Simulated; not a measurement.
# C2HTe: results and run times by method

C2HTe (SMILES [C]1=C[Te]1) has 4 atoms, and is taken here as neutral and with spin multiplicity 2. A run at the CCSD(T)/def2-TZVPP level (126 basis functions) needed 22 s, on 2 threads of an Arm Neoverse V2.

Neighbour distances: C–Te 2.10 to 2.25 Å, C–C 1.30 Å, C–H 1.08 Å. Single points, computed with an electronic-structure code. Settings: def2-TZVPP (126 functions); unrestricted; core potential. Each run used 2 threads of an Arm Neoverse V2.

| Method | Energy (hartree) | Correlation energy (hartree) | Wall time | Notes |
| --- | --- | --- | --- | --- |
| PBE-D4 | −344.63034 | – | 3.8 s |  |
| r²SCAN-D4 | −344.79027 | – | 8.5 s |  |
| B3LYP-D4 | −344.82556 | – | 2.3 s |  |
| PBE0-D4 | −344.64682 | – | 2.5 s |  |
| ωB97M-V | −344.67549 | – | 11 s |  |
| CCSD(T) | −343.97935 | −0.75504 | 22 s | 6 frozen orbitals |

No ratio to PBE-D4 is drawn for the higher levels, because of different settings or searches for a lower state.

The CCSD(T) run was launched with `dft run in.yaml --threads 2 --pin off --events-out ev --progress --plain --max-ram 4352MiB`.

Each time is the wall time of a single run on a host shared with other jobs, which makes it rough. The program was a development build of December 2026, and later builds may differ in speed. Unless noted, its times include a search for a lower state from other starts. The results hold for the settings shown, and need not be converged.
